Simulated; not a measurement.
# The cost of calculations on CH6AlSSi

CH6AlSSi (SMILES [CH3][Al+][S][SiH3]) has 10 atoms, and is taken here with a charge of +1 and with spin multiplicity 1. A run at the r²SCAN-D4/def2-SVP level (98 basis functions) took 1.9 s, on 2 threads of an Arm Neoverse V1. Every run below took under ten seconds.

Neighbour distances include: Si–S 2.30 Å, Al–S 2.12 Å, Al–C 1.96 Å, Si–H 1.45 to 1.46 Å. Single points, computed with an electronic-structure code. Hardware for each run: 2 threads of an Arm Neoverse V1.
- r²SCAN-D4 (def2-SVP, 98 functions; no search from other starts): 1.9 s; energy −971.18314 hartree
- HF (STO-3G, 38 functions): 0.14 s; energy −958.60385 hartree

No ratio is drawn from the two times, since the runs differ in settings.

The r²SCAN-D4/def2-SVP run was launched with `dft run input.yaml --threads 2 --pin off --max-ram 4350MiB --events-out events.jsonl --progress --plain --runs-dir runs`.

Times are wall-clock times, each measured once on a host shared with other jobs, which makes it rough. The program was a development build of December 2026, and later builds may differ in speed. Unless noted, its times include a search for a lower state from other starts. The results hold for the settings shown, and need not be converged.
